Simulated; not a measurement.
# Timings for CH6AlMgSi: HF and r²SCAN

CH6AlMgSi has 10 atoms, and is taken here as neutral and with spin multiplicity 2. A run at the r²SCAN-D4/def2-SVP level (98 basis functions) finished in 10 s, on 2 threads of an Intel Xeon at 2.5 GHz (Skylake/Cascade Lake). Every run below took under a minute.

Neighbour distances include: Mg–Si 2.59 Å, Mg–Al 2.73 Å, Si–C 1.81 Å, Al–C 2.01 Å. Single points, computed with an electronic-structure code. Settings: unrestricted. Each run used 2 threads of an Intel Xeon at 2.5 GHz (Skylake/Cascade Lake).

| Method | Basis | Energy (hartree) | Wall time | Notes |
| --- | --- | --- | --- | --- |
| r²SCAN-D4 | def2-SVP (98 functions) | −773.21926 | 10 s | no search from other starts |
| HF | STO-3G (38 functions) | −762.48576 | 2.3 s |  |

No ratio is drawn from the two times, since the runs differ in settings.

The r²SCAN-D4/def2-SVP run was launched with `dft run input.yaml --threads 2 --pin off --max-ram 4350MiB --events-out events.jsonl --progress --plain --runs-dir runs`.

Each time is the wall time of a single run on a host shared with other jobs, which makes it rough. The times of the program are those of a development build of December 2026. Unless noted, its times include a search for a lower state from other starts. Results belong to these settings; their convergence is not shown here.
